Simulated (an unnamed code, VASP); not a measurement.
# Timings for ZnSi23O47: PBE, HSE06 and more

The system is a supercell of composition ZnSi23O47. A run at the HSE06 level (71 atoms, 1×1×1 k mesh) took 6.2 s in the unnamed code, on one NVIDIA H100 GPU and 4 threads of an AMD EPYC 7R13 (Zen 3), building on an earlier run.

Cell: 71 atoms, edges of 10.042, 10.042 and 11.019 Å, angles of 90°, 90° and 120°, 13.55 Å³ per atom. Single points with forces, computed with the unnamed code. Settings: no spin polarisation. Hardware for each run: one NVIDIA H100 GPU and 4 threads of an AMD EPYC 7R13 (Zen 3).
- PBE (plane waves to 420 eV with PAW (an earlier set); 2×2×2 shifted mesh; started from an earlier run; also populations and analysis of states): 5.0 s; gap 4.16 eV, largest force 0.031 eV/Å
- r²SCAN (plane waves to 500 eV with PAW (an earlier set); 1×1×1 mesh): 2.1 s; gap 4.44 eV, largest force 0.524 eV/Å
- HSE06 (plane waves to 420 eV with PAW (an earlier set); 1×1×1 mesh; started from an earlier run; also populations and analysis of states): 6.2 s; gap 5.69 eV, largest force 0.708 eV/Å

No ratio to PBE is drawn for r²SCAN or HSE06, since the runs differ in settings.

The cell is the same as above. Single points with forces and stress, computed with VASP 6.6.1. Settings: a 1×1×1 k mesh; no spin polarisation.
- PBE (plane waves to 520 eV with PAW (O, Si, Zn)): gap 3.84 eV, pressure 0.2 GPa, largest force 0.081 eV/Å
- r²SCAN (plane waves to 580 eV with PAW (O, Si, Zn)): gap 4.42 eV, pressure −5.0 GPa, largest force 0.447 eV/Å
- HSE06 (plane waves to 520 eV with PAW (O, Si, Zn); PRECFOCK = Fast; also fields on a grid): gap 5.67 eV, pressure −5.1 GPa, largest force 0.648 eV/Å

From PBE to HSE06 the gap goes from 3.84 to 5.67 eV. r²SCAN and HSE06 include a first step with PBE.

Each step of the HSE06 (VASP) run was launched with `mpirun -np 4 vasp_gam > vasp.out`.

Each time is the wall time of a single run on a host shared with other jobs, which makes it rough. Other jobs may have used the GPU too. The unnamed code was a development build of December 2026, and later builds may differ in speed. Gaps lie between the cell's highest filled and lowest empty level on the k mesh. The 1×1×1 mesh is coarse, and a denser one would cost more. The results hold for the settings shown, and need not be converged.
